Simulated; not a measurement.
# What r²SCAN and CCSD(T) cost for C5H6ClFSi

C5H6ClFSi (SMILES FCC1=C[SiH2]C=C1Cl) has 14 atoms, and is taken here as neutral and with spin multiplicity 1. A run at the CCSD(T)/def2-SVP level (150 basis functions) took 33 s, on 4 threads of an Arm Neoverse V1. Every run below took under a minute.

Neighbour distances include: C–Cl 1.75 Å, Si–C 1.88 Å, C–F 1.37 Å, C–C 1.35 to 1.50 Å. Single points, computed with an electronic-structure code. Hardware for each run: 4 threads of an Arm Neoverse V1.

| Method | Basis | Energy (hartree) | Correlation energy (hartree) | Wall time | Notes |
| --- | --- | --- | --- | --- | --- |
| MP2 | def2-TZVPP (354 functions) | −1042.14960 | −1.34913 | 14 s | 16 frozen orbitals |
| CCSD(T) | def2-SVP (150 functions) | −1041.37136 | −1.16990 | 33 s | 16 frozen orbitals |

No ratio is drawn from the two times, since the runs differ in settings.

Another geometry was used too. Neighbour distances include: C–Cl 1.73 Å, Si–C 1.88 to 1.89 Å, C–F 1.37 Å, C–C 1.33 to 1.50 Å. Single point, computed with an electronic-structure code. Settings: def2-SVP (150 functions); no search from other starts. r²SCAN-D4 took 2.2 s on 4 threads of an Arm Neoverse V1. Result: energy −1042.96932 hartree.

The CCSD(T)/def2-SVP run was launched with `dft run input.yaml --threads 4 --pin off --max-ram 7830MiB --events-out events.jsonl --progress --plain --runs-dir runs`.

Each time is the wall time of a single run on a host shared with other jobs, which makes it rough. The times of the program are those of a development build of December 2026. Unless noted, its times include a search for a lower state from other starts. The results hold for the settings shown, and need not be converged.
